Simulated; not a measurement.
# How long does r²SCAN take for Si3H4F2?

Si3H4F2 (SMILES F[Si][SiH](F)[SiH3]) has 9 atoms, and is taken here as neutral and with spin multiplicity 1. A run at the r²SCAN-D4/def2-SVP level (102 basis functions) needed 2.4 s, on 2 threads of an AMD EPYC 7R43 (Zen 3). Every run below took under ten seconds.

Neighbour distances: Si–Si 2.30 to 2.33 Å, Si–F 1.65 to 1.66 Å, Si–H 1.47 to 1.48 Å. Single points, run with an electronic-structure code. Hardware for each run: 2 threads of an AMD EPYC 7R43 (Zen 3).

| Method | Basis | Energy (hartree) | HOMO–LUMO gap (eV) | Wall time | Notes |
| --- | --- | --- | --- | --- | --- |
| r²SCAN-D4 | def2-SVP (102 functions) | −1070.00018 | 1.86 | 2.4 s | no search from other starts |
| HF | STO-3G (41 functions) | −1055.20241 | – | 0.41 s |  |

No ratio is drawn from the two times, since the runs differ in settings.

The r²SCAN-D4/def2-SVP run was launched with `dft run input.yaml --threads 2 --pin off --max-ram 4350MiB --events-out events.jsonl --progress --plain --runs-dir runs`.

Each time is the wall time of a single run on a host shared with other jobs, which makes it rough. The times of the program are those of a development build of December 2026. Unless noted, its times include a search for a lower state from other starts. Results belong to these settings; their convergence is not shown here.
